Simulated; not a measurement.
# Timings for CH8GaNSi: BLYP, CCSD(T) and more

CH8GaNSi (SMILES CN[SiH2][GaH2]) has 12 atoms, and is taken here as neutral and with spin multiplicity 1. A run at the CCSD(T)/def2-TZVPP level (264 basis functions) finished in 4.3 s, on one NVIDIA H100 GPU and 2 threads of an AMD EPYC 7R13 (Zen 3). Every run below took under a minute.

Neighbour distances include: Ga–Si 2.41 Å, Si–N 1.72 Å, C–N 1.45 Å, Ga–H 1.57 to 1.58 Å. Single points, run with an electronic-structure code.

| Method | Basis | Energy (hartree) | Correlation energy (hartree) | HOMO–LUMO gap (eV) | Dipole (D) | Wall time | Hardware | Notes |
| --- | --- | --- | --- | --- | --- | --- | --- | --- |
| BLYP-D4 | def2-TZVPP (264 functions) | −2312.09016 | – | 2.62 | – | 3.0 s | 2 threads, AMD EPYC 7R13 (Zen 3) |  |
| revPBE-D4 | def2-TZVPP (264 functions) | −2311.85068 | – | 2.72 | – | 3.0 s | 2 threads, AMD EPYC 7R13 (Zen 3) |  |
| B97M-V | def2-TZVPP (264 functions) | −2311.60954 | – | 3.07 | – | 12 s | 2 threads, AMD EPYC 7R13 (Zen 3) |  |
| r²SCAN-D4 | def2-TZVPP (264 functions) | −2311.96230 | – | 3.13 | 1.33 | 7.0 s | 2 threads, AMD EPYC 7R13 (Zen 3) | also forces |
| BHLYP-D4 | def2-TZVPP (264 functions) | −2311.98424 | – | 6.76 | – | 5.5 s | 2 threads, AMD EPYC 7R13 (Zen 3) |  |
| HSE06-D4 | def2-TZVPP (264 functions) | −2311.55821 | – | 3.99 | – | 6.0 s | 2 threads, AMD EPYC 7R13 (Zen 3) |  |
| PBE0-D4 | def2-TZVPP (264 functions) | −2311.57197 | – | 4.76 | – | 4.7 s | 2 threads, AMD EPYC 7R13 (Zen 3) |  |
| B2PLYP | def2-TZVPP (264 functions) | −2311.48269 | – | – | – | 8.5 s | 2 threads, AMD EPYC 7R13 (Zen 3) | 16 frozen orbitals |
| MP2 | def2-TZVPD (243 functions) | −2309.92917 | −0.72893 | – | – | 6.5 s | 2 threads, AMD EPYC 7R13 (Zen 3) | 16 frozen orbitals |
| RPA@PBE | def2-TZVPP (264 functions) | −2310.40570 | −1.27180 | – | – | 8.0 s | 2 threads, AMD EPYC 7R13 (Zen 3) | 16 frozen orbitals |
| CCSD(T) | def2-TZVPP (264 functions) | −2310.02336 | −0.82209 | – | – | 4.3 s | 1 × NVIDIA H100 + 2 threads, AMD EPYC 7R13 (Zen 3) | 16 frozen orbitals |

At the same numerical settings on the same kind of machine, PBE0-D4/def2-TZVPP took about 1.5 times as long as BLYP-D4/def2-TZVPP, B2PLYP/def2-TZVPP about 2.8 times and RPA@PBE/def2-TZVPP about 2.7 times. No ratio to BLYP-D4/def2-TZVPP is drawn for r²SCAN-D4/def2-TZVPP, MP2/def2-TZVPD or CCSD(T)/def2-TZVPP, since the runs differ in hardware or settings.

The CCSD(T)/def2-TZVPP run was launched with `dft run in.yaml --threads 2 --pin off --events-out ev --progress --plain --max-ram 32768MiB --backend cuda --devices 0, --max-vram 18GiB`.

Each time is the wall time of a single run on a host shared with other jobs, which makes it rough. Other jobs may have used the GPU too. The times of the program are those of a development build of December 2026. Unless noted, its times include a search for a lower state from other starts. The results hold for the settings shown, and need not be converged.
